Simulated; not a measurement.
Timings for C6H3FGe: HF and r²SCAN

C6H3FGe (SMILES [CH][C][C+](F)[C+]([GeH-2])[C][CH]) has 11 atoms, and is taken here as neutral and with spin multiplicity 1. A run at the r²SCAN-D4/def2-SVP level (145 basis functions) finished in 4.2 s, on 2 threads of an Arm Neoverse V1. Every run below took under ten seconds.

Neighbour distances include: Ge–C 2.05 Å, C–F 1.40 Å, C–C 1.20 to 1.40 Å, Ge–H 1.63 Å. Single points, run with an electronic-structure code. Each one ran with 2 threads of an Arm Neoverse V1.

Method     Basis                     Energy (hartree)  HOMO–LUMO gap (eV)  Wall time  Notes
r²SCAN-D4  def2-SVP (145 functions)  −2406.38287       2.46                4.2 s      no search from other starts
HF         STO-3G (56 functions)     −2375.69097       –                   0.52 s

No ratio is drawn from the two times, since the runs differ in settings.

The r²SCAN-D4/def2-SVP run was launched with:
    dft run input.yaml --threads 2 --pin off --max-ram 6090MiB --events-out events.jsonl --progress --plain --runs-dir runs

Times are wall-clock times, each measured once on a host shared with other jobs, which makes it rough. The program was a development build of December 2026, and later builds may differ in speed. Unless noted, its times include a search for a lower state from other starts. The results hold for the settings shown, and need not be converged.
